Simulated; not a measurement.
# Na31F32: results and run times by method

The system is a supercell of composition Na31F32 with a charge of −1 per cell. A run at the HSE06 level (63 atoms, 1×1×1 shifted k mesh) finished in 15 s, on one NVIDIA GB300 GPU and 8 threads of an Arm Neoverse V2. Every run below took under a minute.

Cell: 63 atoms, edges of 9.260 Å, angles of 90°, 12.60 Å³ per atom. Single point with forces, populations and analysis of states, run with an electronic-structure code. Settings: plane waves to 420 eV with PAW; a 1×1×1 shifted k mesh; no spin polarisation; symmetry off. HSE06 took 15 s on one NVIDIA GB300 GPU and 8 threads of an Arm Neoverse V2. Result: gap 8.87 eV, largest force 0.014 eV/Å.

Starting cell: 63 atoms, edges of 9.260 Å, angles of 90°, 12.60 Å³ per atom. Its atoms' positions may differ from those above. Relaxation of the atoms, computed with an electronic-structure code. Further output: populations. Settings: plane waves to 420 eV with PAW; a 1×1×1 shifted k mesh; no spin polarisation; symmetry off. PBEsol took 3.7 s on one NVIDIA GB300 GPU and 8 threads of an Arm Neoverse V2. Result: gap 6.57 eV.

The HSE06 run was launched with `dft run in.yaml --threads 8 --pin off --max-ram 118750MiB --runs-dir r --events-out ev --progress --plain --backend cuda --devices 0,`.

Each time is the wall time of a single run on a shared host, where other jobs can slow it. Other jobs may have used the GPU too. The program was a development build of December 2026, and later builds may differ in speed. Gaps lie between the cell's highest filled and lowest empty level on the k mesh. Results belong to these settings; their convergence is not shown here.
